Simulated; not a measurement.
# C2H8BNO: results and run times by method

C2H8BNO (SMILES BC(O)CN) has 13 atoms, and is taken here as neutral and with spin multiplicity 1. A run at the CCSD(T)/def2-TZVPP level (267 basis functions) finished in 3.1 min, on 4 threads of an Arm Neoverse V2. Every run below took under five minutes.

Neighbour distances include: C–O 1.41 Å, C–N 1.45 Å, C–C 1.53 Å, B–C 1.55 Å. Single points, computed with an electronic-structure code. Each one ran with 4 threads of an Arm Neoverse V2.

| Method | Basis | Energy (hartree) | Correlation energy (hartree) | HOMO–LUMO gap (eV) | Dipole (D) | Wall time | Notes |
| --- | --- | --- | --- | --- | --- | --- | --- |
| LDA | def2-TZVPP (267 functions) | −233.86299 | – | 3.10 | – | 1.2 s |  |
| revPBE-D4 | def2-TZVPP (267 functions) | −235.85366 | – | 3.32 | – | 2.1 s |  |
| B97M-V | def2-TZVPP (267 functions) | −235.88040 | – | 4.01 | – | 9.0 s |  |
| r²SCAN-D4 | def2-TZVPP (267 functions) | −235.76567 | – | 3.96 | 2.14 | 4.5 s | also forces |
| HSE06-D4 | def2-TZVPP (267 functions) | −235.61593 | – | 4.96 | – | 2.7 s |  |
| PBE0-D4 | def2-TZVPP (267 functions) | −235.62975 | – | 5.75 | – | 2.5 s |  |
| r²SCANh-D4 | def2-TZVPP (267 functions) | −235.75553 | – | 4.86 | – | 4.4 s |  |
| B2PLYP | def2-TZVPP (267 functions) | −235.70572 | – | – | – | 4.9 s | 5 frozen orbitals |
| MP2 | def2-QZVPP (525 functions) | −235.41969 | −0.96555 | – | – | 25 s | 5 frozen orbitals |
| RPA@PBE | def2-TZVPP (267 functions) | −235.87429 | −1.48231 | – | – | 6.0 s | 5 frozen orbitals |
| CCSD(T) | def2-TZVPP (267 functions) | −235.42378 | −0.98109 | – | – | 3.1 min | 5 frozen orbitals |

On like hardware and at like settings, B2PLYP/def2-TZVPP took about 4.1 times as long as LDA/def2-TZVPP, RPA@PBE/def2-TZVPP about 5.0 times and CCSD(T)/def2-TZVPP about 160 times. No ratio to LDA/def2-TZVPP is drawn for r²SCAN-D4/def2-TZVPP or MP2/def2-QZVPP, since the runs differ in settings.

The CCSD(T)/def2-TZVPP run was launched with `dft run in.yaml --threads 4 --pin off --events-out ev --progress --plain --max-ram 10444MiB`.

Each time is the wall time of a single run on a host shared with other jobs, which makes it rough. The program was a development build of December 2026, and later builds may differ in speed. Unless noted, its times include a search for a lower state from other starts. The results hold for the settings shown, and need not be converged.
